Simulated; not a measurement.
What r²SCAN and HSE06 cost for Al16PO22

The system is a supercell of composition Al16PO22 with a charge of +1 per cell. A run at the HSE06 level (39 atoms, 1×1×1 shifted k mesh) took 6.3 s, on one NVIDIA H100 GPU and 4 threads of an AMD EPYC 7R13 (Zen 3). Every run below took under a minute.

Cell: 39 atoms, edges of 5.139, 10.279 and 10.279 Å, angles of 55.3°, 8.78 Å³ per atom. Single points with forces, populations and analysis of states, computed with an electronic-structure code. Settings: a 1×1×1 shifted k mesh; no spin polarisation; symmetry off.

Method  Basis        Gap (eV)  Largest force (eV/Å)  Wall time  Hardware
r²SCAN  PAW, 500 eV  2.84      0.283                 12 s       4 threads, AMD EPYC 7R13 (Zen 3)
HSE06   PAW, 420 eV  3.60      0.374                 6.3 s      1 × NVIDIA H100 + 4 threads, AMD EPYC 7R13 (Zen 3)

No ratio is drawn from the two times, since the runs differ in hardware and settings.

The HSE06 run was launched with:
    dft run in.yaml --threads 4 --pin off --max-ram 42750MiB --runs-dir r --events-out ev --progress --plain --backend cuda --devices 0, --max-vram 37GiB

Each time is the wall time of a single run on a host shared with other jobs, which makes it rough. Other jobs may have used the GPU too. The program was a development build of December 2026, and later builds may differ in speed. Gaps lie between the cell's highest filled and lowest empty level on the k mesh. The 1×1×1 mesh is coarse, and a denser one would cost more. The results hold for the settings shown, and need not be converged.
